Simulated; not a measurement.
Timings for GaAl15As16: PBEsol and HSE06

The system is an interface cell of composition GaAl15As16. A run at the HSE06 level (32 atoms, 4×4×1 k mesh) finished in 27 s, on one NVIDIA GB200 GPU and 8 threads of an Arm Neoverse V2. Every run below took under a minute.

Cell: 32 atoms, edges of 4.012, 4.012 and 45.348 Å, angles of 90°. Single point with forces, populations and analysis of states, computed with an electronic-structure code. Settings: plane waves to 420 eV with PAW; a 4×4×1 k mesh; no spin polarisation. HSE06 took 27 s on one NVIDIA GB200 GPU and 8 threads of an Arm Neoverse V2. Result: gap 2.06 eV, largest force 0.067 eV/Å.

Another structure of this composition, at the start: 32 atoms, edges of 4.012, 4.012 and 45.380 Å, angles of 90°. Relaxation of the atoms and part of the cell, run with an electronic-structure code. Further output: populations. Settings: plane waves to 420 eV with PAW; a 6×6×1 k mesh; no spin polarisation. PBEsol took 4.3 s on one NVIDIA GB200 GPU and 8 threads of an Arm Neoverse V2. Result: gap 1.30 eV.

The HSE06 run was launched with:
    dft run in.yaml --threads 8 --pin off --max-ram 118750MiB --runs-dir r --events-out ev --progress --plain --backend cuda --devices 0, --max-vram 170GiB

Each time is the wall time of a single run on a shared host, where other jobs can slow it. Other jobs may have used the GPU too. The times of the program are those of a development build of December 2026. Gaps lie between the cell's highest filled and lowest empty level on the k mesh. Results belong to these settings; their convergence is not shown here.
